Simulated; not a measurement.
How long does MP2 take for Ru7?

Ru7 has 7 atoms, and is taken here with a charge of −1 and with spin multiplicity 8, which need not be its ground state. A run at the MP2/def2-TZVPD level (280 basis functions) finished in 4.2 min, on 4 threads of an AMD EPYC 7B13 (Zen 3), building on an earlier run. Every run below took under five minutes.

Neighbour distances: Ru–Ru 2.30 to 3.52 Å. Single points, computed with an electronic-structure code. Settings: def2-TZVPD (280 functions); unrestricted; no search from other starts; core potential; started from an earlier run. Hardware for each run: 4 threads of an AMD EPYC 7B13 (Zen 3).

Method     Energy (hartree)  Correlation energy (hartree)  Wall time  Notes
BLYP-D4    −664.42627        –                             57 s
PBE-D4     −664.78635        –                             59 s       also forces
r²SCAN-D4  −664.76936        –                             2.3 min
HF         −658.58861        –                             3.9 min
PBE0-D4    −664.26694        –                             2.3 min
MP2        −661.89928        −3.31067                      4.2 min    no frozen orbitals

No ratio to PBE-D4 is drawn for r²SCAN-D4, PBE0-D4 or MP2, since the runs differ in settings. The highest filled level lies above zero in at least one run, where the extra charge is then held only by the finite basis. ⟨S²⟩ of the unrestricted determinant reaches 23.01, against 15.75 for a pure spin state.

The MP2 run was launched with:
    dft run in.yaml --threads 4 --pin off --events-out ev --progress --plain --max-ram 4787MiB

Each time is the wall time of a single run on a shared host, where other jobs can slow it. The times of the program are those of a development build of December 2026. Results belong to these settings; their convergence is not shown here.
